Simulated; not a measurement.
# Timings for Zn6O6: PBE and PBE0

Zn6O6 has 12 atoms, and is taken here with a charge of +1 and with spin multiplicity 2. A run at the PBE0-D4/def2-TZVP level (474 basis functions) needed 7.5 s, on one NVIDIA H100 GPU and 2 threads of an AMD EPYC 7R13 (Zen 3), building on an earlier run.

Neighbour distances: Zn–Zn 2.67 to 3.05 Å, Zn–O 1.90 to 2.09 Å. Single points, computed with an electronic-structure code. Settings: def2-TZVP (474 functions); unrestricted; no search from other starts; density fitting; started from an earlier run. Hardware for each run: one NVIDIA H100 GPU and 2 threads of an AMD EPYC 7R13 (Zen 3).
- PBE-D4: 5.0 s; energy −11125.82338 hartree
- PBE0-D4: 7.5 s; energy −11125.87888 hartree

No ratio is drawn from the two times, because of a start from an earlier run.

The PBE0-D4 run was launched with `dft run in.yaml --threads 2 --pin off --events-out ev --progress --plain --max-ram 22528MiB --backend cuda --devices 0, --max-vram 18GiB`.

Each time is the wall time of a single run on a shared host, where other jobs can slow it. Other jobs may have used the GPU too. The program was a development build of December 2026, and later builds may differ in speed. The results hold for the settings shown, and need not be converged.
